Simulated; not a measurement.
# C5H6O2: results and run times by method

C5H6O2 (SMILES OC1=CCC(O)=C1) has 13 atoms, and is taken here as neutral and with spin multiplicity 1. A run at the CCSD(T)/def2-SVP level (128 basis functions) took 14 s, on 2 threads of an Intel Xeon 6975P-C (Granite Rapids). Every run below took under a minute.

Neighbour distances: C–O 1.35 to 1.36 Å, C–C 1.36 to 1.51 Å, O–H 0.96 to 0.97 Å, C–H 1.09 to 1.11 Å. Single points, computed with an electronic-structure code. Each run used 2 threads of an Intel Xeon 6975P-C (Granite Rapids).

| Method | Basis | Energy (hartree) | Correlation energy (hartree) | Wall time | Notes |
| --- | --- | --- | --- | --- | --- |
| MP2 | def2-TZVPP (301 functions) | −343.91945 | −1.26942 | 9.3 s | 7 frozen orbitals |
| CCSD(T) | def2-SVP (128 functions) | −343.35741 | −1.10505 | 14 s | 7 frozen orbitals |

No cost ratio is given, since the runs differ in settings.

Another geometry was used too. Neighbour distances: C–O 1.35 to 1.36 Å, C–C 1.34 to 1.50 Å, O–H 0.96 Å, C–H 1.07 to 1.09 Å. Single point, computed with an electronic-structure code. Settings: def2-SVP (128 functions); no search from other starts. r²SCAN-D4 took 1.4 s on 2 threads of an Intel Xeon 6975P-C (Granite Rapids). Result: energy −344.10478 hartree, HOMO–LUMO gap 3.85 eV.

The CCSD(T)/def2-SVP run was launched with `dft run input.yaml --threads 2 --pin off --max-ram 5220MiB --events-out events.jsonl --progress --plain --runs-dir runs`.

Each time is the wall time of a single run on a host shared with other jobs, which makes it rough. The times of the program are those of a development build of December 2026. Unless noted, its times include a search for a lower state from other starts. Results belong to these settings; their convergence is not shown here.
